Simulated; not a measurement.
What PBE and CCSD(T) cost for CH9AlSi2

CH9AlSi2 has 13 atoms, and is taken here with a charge of +1 and with spin multiplicity 2. A run at the CCSD(T)/def2-TZVPP level (283 basis functions) finished in 23 s, on one NVIDIA H100 GPU and 2 threads of an AMD EPYC 7R13 (Zen 3).

Neighbour distances: Al–Si 2.46 Å, Al–C 1.96 Å, Si–H 1.49 Å, C–H 1.09 to 1.10 Å. Single points, computed with an electronic-structure code. Settings: unrestricted.

Method     Basis                       Energy (hartree)  Correlation energy (hartree)  Wall time  Hardware                                            Notes
PBE-D4     def2-TZVPP (283 functions)  −864.14254        –                             8.0 s      1 × NVIDIA H100 + 2 threads, AMD EPYC 7R13 (Zen 3)
r²SCAN-D4  def2-TZVPP (283 functions)  −864.53193        –                             10 s       1 × NVIDIA H100 + 2 threads, AMD EPYC 7R13 (Zen 3)
B3LYP-D4   def2-TZVPP (283 functions)  −864.72834        –                             7.5 s      1 × NVIDIA H100 + 2 threads, AMD EPYC 7R13 (Zen 3)
PBE0-D4    def2-TZVPP (283 functions)  −864.23060        –                             7.5 s      1 × NVIDIA H100 + 2 threads, AMD EPYC 7R13 (Zen 3)
ωB97M-V    def2-TZVPP (283 functions)  −864.51955        –                             7.5 s      1 × NVIDIA H100 + 2 threads, AMD EPYC 7R13 (Zen 3)
B2PLYP     def2-TZVPP (283 functions)  −864.22599        –                             4.5 s      1 × NVIDIA H100 + 2 threads, AMD EPYC 7R13 (Zen 3)  16 frozen orbitals
MP2        def2-QZVPP (537 functions)  −863.16541        −0.51844                      6.0 s      1 × NVIDIA H100 + 2 threads, AMD EPYC 7R13 (Zen 3)  16 frozen orbitals
RPA@HSE06  6-31G* (86 functions)       −863.10551        −0.61020                      8.5 s      2 threads, AMD EPYC 7R13 (Zen 3)                    16 frozen orbitals
CCSD(T)    def2-TZVPP (283 functions)  −863.20170        −0.58194                      23 s       1 × NVIDIA H100 + 2 threads, AMD EPYC 7R13 (Zen 3)  16 frozen orbitals

No ratio to PBE-D4/def2-TZVPP is drawn for the higher levels, because of different hardware or settings or searches for a lower state.

The CCSD(T)/def2-TZVPP run was launched with:
    dft run in.yaml --threads 2 --pin off --events-out ev --progress --plain --max-ram 22528MiB --backend cuda --devices 0, --max-vram 18GiB

Each time is the wall time of a single run on a host shared with other jobs, which makes it rough. Other jobs may have used the GPU too. The times of the program are those of a development build of December 2026. Unless noted, its times include a search for a lower state from other starts. Results belong to these settings; their convergence is not shown here.
